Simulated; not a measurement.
# The cost of calculations on Ga11HO18

The system is a supercell of composition Ga11HO18 with a charge of −1 per cell. A run at the PBE0 level (30 atoms, 1×1×1 shifted k mesh) needed 1.7 min, on one NVIDIA H100 GPU and 2 threads of an AMD EPYC 7R13 (Zen 3), building on an earlier run. Every run below took under five minutes.

Cell: 30 atoms, edges of 9.250, 5.877 and 6.416 Å, angles of 103.3°, 103.9° and 90°, 10.96 Å³ per atom. Single points with forces, run with an electronic-structure code. Settings: plane waves to 420 eV with PAW (an earlier set); a 1×1×1 shifted k mesh; spin-polarised; total moment held; started from an earlier run. Each run used one NVIDIA H100 GPU and 2 threads of an AMD EPYC 7R13 (Zen 3).
- PBE (also populations, field gradients and analysis of states): 23 s; gap 0.11 eV, largest force 0.004 eV/Å, net moment 1.00 μB
- PBE0: 1.7 min; gap 1.41 eV, largest force 0.825 eV/Å, net moment 1.00 μB

No cost ratio is given, since the runs differ in settings. From PBE to PBE0 the gap goes from 0.11 to 1.41 eV. At one k point in this cell, the results of PBE0 may be off.

Times are wall-clock times, each measured once on a host shared with other jobs, which makes it rough. Other jobs may have used the GPU too. The times of the program are those of a development build of December 2026. With spin, its times can include a search for a lower state. Gaps lie between the cell's highest filled and lowest empty level on the k mesh. The 1×1×1 mesh is coarse, and a denser one would cost more. The results hold for the settings shown, and need not be converged.
